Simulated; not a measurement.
# The cost of calculations on GeH4OCl

GeH4OCl has 7 atoms, and is taken here as neutral and with spin multiplicity 2. A geometry optimisation at the r²SCANh-D4/def2-SVP level (84 basis functions) finished in 37 s, on 4 threads of an Arm Neoverse V1.

Neighbour distances at the start: Ge–Cl 2.19 Å, Ge–H 1.52 to 1.55 Å, O–H 0.98 Å. No bond of normal length joins GeH3Cl and HO, which come within 2.20 Å. Geometry optimisation, run with an electronic-structure code. Settings: def2-SVP (84 functions); unrestricted. r²SCANh-D4 took 37 s on 4 threads of an Arm Neoverse V1. Result: energy −2614.22343 hartree, dipole 2.53 D.

Neighbour distances at the start: Ge–Cl 2.21 Å, Ge–H 1.55 Å, O–H 0.99 Å. No bond of normal length joins GeH3Cl and HO, which come within 2.79 Å. Geometry optimisation, run with an electronic-structure code. Settings: def2-SVP (84 functions); unrestricted. revPBE-D4 took 54 s on 2 threads of an Arm Neoverse V1. Result: energy −2614.04488 hartree, dipole 1.70 D.

The r²SCANh-D4 run was launched with `dft run input.yaml --threads 4 --pin off --max-ram 5120MiB --backend cpu --events-out ev --progress --plain --runs-dir out`.

Times are wall-clock times, each measured once on a host shared with other jobs, which makes it rough. The program was a development build of December 2026, and later builds may differ in speed. Unless noted, its times include a search for a lower state from other starts. Results belong to these settings; their convergence is not shown here.
